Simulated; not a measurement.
CH4Cl2Ge at 12 levels of theory: results, times and hardware

CH4Cl2Ge has 8 atoms, and is taken here as neutral and with spin multiplicity 1. A run at the CCSD(T)/def2-TZVPP level (219 basis functions) took 1.7 min, on 4 threads of an Arm Neoverse V1. Every run below took under five minutes.

Neighbour distances: Ge–Cl 2.26 Å, Ge–C 1.99 Å, Cl–H 1.30 Å, C–H 1.09 to 1.10 Å. No bond of normal length joins CH3ClGe and HCl, which come within 2.39 Å. The geometry need not be a minimum. Single points, computed with an electronic-structure code. Hardware for each run: 4 threads of an Arm Neoverse V1.

Method     Basis                       Energy (hartree)  Correlation energy (hartree)  HOMO–LUMO gap (eV)  Wall time  Notes
BLYP-D4    def2-TZVPP (219 functions)  −3038.04565       –                             –                   1.8 s
PBE-D4     def2-TZVPP (219 functions)  −3037.25930       –                             –                   1.8 s
B97M-V     def2-TZVPP (219 functions)  −3037.37113       –                             –                   8.0 s
r²SCAN-D4  def2-TZVPP (219 functions)  −3037.90341       –                             –                   3.7 s
HF         STO-3G (45 functions)       −3000.65560       –                             –                   0.15 s
B3LYP-D4   def2-TZVPP (219 functions)  −3038.09459       –                             –                   2.6 s
PBE0-D4    def2-TZVPP (219 functions)  −3037.38941       –                             4.66                3.0 s
ωB97M-V    def2-TZVPP (219 functions)  −3037.81196       –                             –                   8.0 s
PBE-QIDH   def2-TZVPP (219 functions)  −3036.87918       –                             –                   4.8 s      20 frozen orbitals
MP2        def2-QZVPP (406 functions)  −3035.83498       −1.12846                      –                   17 s       20 frozen orbitals
RPA@PBE    def2-TZVPP (219 functions)  −3035.90232       −1.32655                      –                   3.9 s      20 frozen orbitals
CCSD(T)    def2-TZVPP (219 functions)  −3035.53208       −0.89507                      –                   1.7 min    20 frozen orbitals

With matching settings and hardware, PBE-QIDH/def2-TZVPP took about 2.7 times as long as PBE-D4/def2-TZVPP, RPA@PBE/def2-TZVPP about 2.2 times and CCSD(T)/def2-TZVPP about 57 times. No ratio to PBE-D4/def2-TZVPP is drawn for MP2/def2-QZVPP, since the runs differ in settings.

The CCSD(T)/def2-TZVPP run was launched with:
    dft run in.yaml --threads 4 --pin off --events-out ev --progress --plain --max-ram 9574MiB

Times are wall-clock times, each measured once on a host shared with other jobs, which makes it rough. The program was a development build of December 2026, and later builds may differ in speed. Unless noted, its times include a search for a lower state from other starts. The results hold for the settings shown, and need not be converged.
